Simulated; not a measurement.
# The cost of calculations on C2NSi

C2NSi (SMILES N#CC#[Si-]) has 4 atoms, and is taken here with a charge of −1 and with spin multiplicity 1. A run at the CCSD(T)/def2-TZVPPD level (159 basis functions) finished in 7.2 s, on 2 threads of an Arm Neoverse V1.

Neighbour distances: Si–C 1.66 Å, C–N 1.18 Å, C–C 1.37 Å. Single points, computed with an electronic-structure code. Each run used 2 threads of an Arm Neoverse V1.
- PBE0 (def2-TZVPD, 154 functions; also forces): 2.3 s; energy −420.20730 hartree, HOMO–LUMO gap 4.58 eV
- CCSD(T) (def2-TZVPPD, 159 functions; 8 frozen orbitals): 7.2 s; energy −419.77385 hartree, correlation energy −0.65385 hartree

No cost ratio is given, since the runs differ in settings.

Another geometry was used too. Neighbour distances: Si–C 1.71 Å, C–N 1.19 Å, C–C 1.32 Å. Single point, computed with an electronic-structure code. Settings: def2-SVPD (84 functions); no search from other starts. r²SCAN-D4 took 1.2 s on 2 threads of an Arm Neoverse V1. Result: energy −420.14308 hartree.

The CCSD(T)/def2-TZVPPD run was launched with `dft run input.yaml --threads 2 --pin off --max-ram 4350MiB --events-out events.jsonl --progress --plain --runs-dir runs`.

Times are wall-clock times, each measured once on a host shared with other jobs, which makes it rough. The times of the program are those of a development build of December 2026. Unless noted, its times include a search for a lower state from other starts. Results belong to these settings; their convergence is not shown here.
